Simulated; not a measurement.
How long does r²SCAN take for CH5LiOSi2?

CH5LiOSi2 has 10 atoms, and is taken here as neutral and with spin multiplicity 1. A run at the r²SCAN-D4/def2-SVP level (98 basis functions) finished in 1.7 s, on 2 threads of an Arm Neoverse V2. Every run below took under ten seconds.

Neighbour distances include: Si–O 1.55 Å, Si–C 1.83 to 1.86 Å, Li–Si 2.51 Å, Li–O 1.79 Å. Single points, computed with an electronic-structure code. Hardware for each run: 2 threads of an Arm Neoverse V2.

Method     Basis                    Energy (hartree)  Wall time  Notes
r²SCAN-D4  def2-SVP (98 functions)  −702.47868        1.7 s      no search from other starts
HF         STO-3G (38 functions)    −692.67571        0.14 s

No ratio is drawn from the two times, since the runs differ in settings.

The r²SCAN-D4/def2-SVP run was launched with:
    dft run input.yaml --threads 2 --pin off --max-ram 4350MiB --events-out events.jsonl --progress --plain --runs-dir runs

Each time is the wall time of a single run on a host shared with other jobs, which makes it rough. The program was a development build of December 2026, and later builds may differ in speed. Unless noted, its times include a search for a lower state from other starts. Results belong to these settings; their convergence is not shown here.
